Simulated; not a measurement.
# Timings for Si5H4: PBE, CCSD(T) and more

Si5H4 has 9 atoms, and is taken here as neutral and with spin multiplicity 1. A run at the CCSD(T)/def2-TZVPP level (266 basis functions) needed 7.5 min, on 4 threads of an Arm Neoverse V2, building on an earlier run.

Neighbour distances: Si–Si 2.21 to 2.35 Å, Si–H 1.51 to 1.53 Å. Single points, run with an electronic-structure code. Settings: no search from other starts; started from an earlier run. Each one ran with 4 threads of an Arm Neoverse V2.
- PBE-D4 (def2-TZVP, 209 functions; also forces): 2.8 s; energy −1449.10340 hartree, HOMO–LUMO gap 1.81 eV, dipole 1.47 D
- r²SCAN-D4 (def2-TZVP, 209 functions): 5.0 s; energy −1449.68498 hartree, HOMO–LUMO gap 1.98 eV
- PBE0-D4 (def2-TZVP, 209 functions): 4.3 s; energy −1449.22145 hartree, HOMO–LUMO gap 3.16 eV
- r²SCAN0-D4 (def2-TZVP, 209 functions): 6.5 s; energy −1449.65551 hartree, HOMO–LUMO gap 3.26 eV
- ωB97M-V (def2-TZVP, 209 functions): 12 s; energy −1449.69040 hartree, HOMO–LUMO gap 6.53 eV
- CCSD(T) (def2-TZVPP, 266 functions; 25 frozen orbitals): 7.5 min; energy −1447.56540 hartree, correlation energy −0.68188 hartree

No ratio to PBE-D4/def2-TZVP is drawn for the higher levels, since the runs differ in settings.

The CCSD(T)/def2-TZVPP run was launched with `dft run in.yaml --threads 4 --pin off --events-out ev --progress --plain --max-ram 4787MiB`.

Each time is the wall time of a single run on a host shared with other jobs, which makes it rough. The program was a development build of December 2026, and later builds may differ in speed. Results belong to these settings; their convergence is not shown here.
